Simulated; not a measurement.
# What PBE and r²SCAN cost for Cd4Se3

The system is a crystal of composition Cd4Se3. A run at the r²SCAN level (7 atoms, 12×12×4 k mesh) took 44 s, on 1 thread of an Intel Xeon 6975P-C (Granite Rapids). Every run below took under a minute.

Cell: 7 atoms, space group P-3m1, edges of 4.079, 4.079 and 12.492 Å, angles of 90°, 90° and 120°, 25.72 Å³ per atom. Single points with forces and stress, computed with an electronic-structure code. Settings: no spin polarisation. Each run used 1 thread of an Intel Xeon 6975P-C (Granite Rapids).

| Method | Basis | k mesh | Gap (eV) | Pressure (GPa) | Largest force (eV/Å) | Wall time |
| --- | --- | --- | --- | --- | --- | --- |
| PBE | PAW, 420 eV | 6×6×2 | none | 0.1 | 0.065 | 4.3 s |
| r²SCAN | PAW, 500 eV | 12×12×4 | 0.24 | −1.7 | 0.063 | 44 s |

No ratio is drawn from the two times, since the runs differ in settings.

The r²SCAN run was launched with `dft run input.yaml --threads 1 --pin off --max-ram 2560MiB --backend cpu --events-out ev --progress --plain --runs-dir out`.

Times are wall-clock times, each measured once on a host shared with other jobs, which makes it rough. The times of the program are those of a development build of December 2026. Gaps are read on the k mesh, which can miss the band edges. The results hold for the settings shown, and need not be converged.
